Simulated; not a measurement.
# How long does r²SCAN take for LaZn2Al2?

The system is a crystal of composition LaZn2Al2. A relaxation of cell and atoms at the r²SCAN level (5 atoms, 8×8×8 k mesh) needed 21 s, on 2 threads of an AMD EPYC 9R45 (Zen 5). Every run below took under five minutes.

Starting cell: 5 atoms, space group I4/mmm, edges of 6.288 Å, angles of 140.1°, 140.1° and 57.7°, 20.29 Å³ per atom. Relaxations of cell and atoms, run with an electronic-structure code. Settings: no spin polarisation.

| Method | Basis | k mesh | Relaxed volume (Å³/atom) | Gap (eV) | Wall time | Hardware |
| --- | --- | --- | --- | --- | --- | --- |
| PBE | PAW, 420 eV | 6×6×6 | 20.06 | none | 68 s | 1 thread, Intel Xeon at 2.5 GHz (Skylake/Cascade Lake) |
| r²SCAN | PAW (an earlier set), 500 eV | 8×8×8 | 19.76 | none | 21 s | 2 threads, AMD EPYC 9R45 (Zen 5) |

No cost ratio is given, since the runs differ in hardware and settings.

The r²SCAN run was launched with `dft run input.yaml --threads 2 --pin off --max-ram 5632MiB --backend cpu --events-out ev --progress --plain --runs-dir out`.

Times are wall-clock times, each measured once on a shared host, where other jobs can slow it. The times of the program are those of a development build of December 2026. Results belong to these settings; their convergence is not shown here.
